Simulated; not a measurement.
Li5H6 at 3 levels of theory: results, times and hardware

Li5H6 has 11 atoms, and is taken here with a charge of +1 and with spin multiplicity 3, which need not be its ground state. A run at the PBE0-D4/def2-TZVP level (106 basis functions) took 1.8 s, on 4 threads of an Arm Neoverse V2. Every run below took under ten seconds.

Neighbour distances: Li–Li 2.48 to 2.84 Å, Li–H 1.79 to 1.87 Å, H–H 0.75 Å. No bond of normal length joins Li5H4 and H2, which come within 2.11 Å. Single points, computed with an electronic-structure code. Settings: def2-TZVP (106 functions); unrestricted; no search from other starts. Hardware for each run: 4 threads of an Arm Neoverse V2.

Method     Energy (hartree)  Wall time  Notes
PBE-D4     −40.76540         1.3 s      started from an earlier run
r²SCAN-D4  −40.86494         2.7 s      started from an earlier run
PBE0-D4    −40.78524         1.8 s

No ratio to PBE-D4 is drawn for r²SCAN-D4 or PBE0-D4, because of different settings or a start from an earlier run.

The PBE0-D4 run was launched with:
    dft run in.yaml --threads 4 --pin off --events-out ev --progress --plain --max-ram 3916MiB

Times are wall-clock times, each measured once on a shared host, where other jobs can slow it. The times of the program are those of a development build of December 2026. Results belong to these settings; their convergence is not shown here.
